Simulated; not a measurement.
# BN2H5ClF: results and run times by method

BN2H5ClF has 10 atoms, and is taken here as neutral and with spin multiplicity 1. A geometry optimisation at the PBE0-D4/def2-SVP level (99 basis functions) needed 28 s, on 2 threads of an Intel Xeon 6975P-C (Granite Rapids). Every run below took under a minute.

Neighbour distances at the start: B–Cl 1.78 Å, B–F 1.33 Å, B–N 1.39 Å, N–H 1.01 to 1.04 Å. No bond of normal length joins BNH2ClF and NH3, which come within 2.13 Å. Geometry optimisation, computed with an electronic-structure code. Settings: def2-SVP (99 functions). PBE0-D4 took 28 s on 2 threads of an Intel Xeon 6975P-C (Granite Rapids). Result: energy −696.84990 hartree, dipole 4.97 D.

Neighbour distances at the start: B–Cl 1.84 Å, B–F 1.32 Å, B–N 1.39 Å, N–H 1.00 to 1.03 Å. No bond of normal length joins BNH2ClF and NH3, which come within 2.58 Å. Geometry optimisation, run with an electronic-structure code. Settings: def2-SVP (99 functions). HF took 17 s on 2 threads of an Arm Neoverse V1. Result: energy −695.26961 hartree, dipole 2.96 D.

The PBE0-D4 run was launched with `dft run input.yaml --threads 2 --pin off --max-ram 3072MiB --backend cpu --events-out ev --progress --plain --runs-dir out`.

Each time is the wall time of a single run on a shared host, where other jobs can slow it. The times of the program are those of a development build of December 2026. Unless noted, its times include a search for a lower state from other starts. Results belong to these settings; their convergence is not shown here.
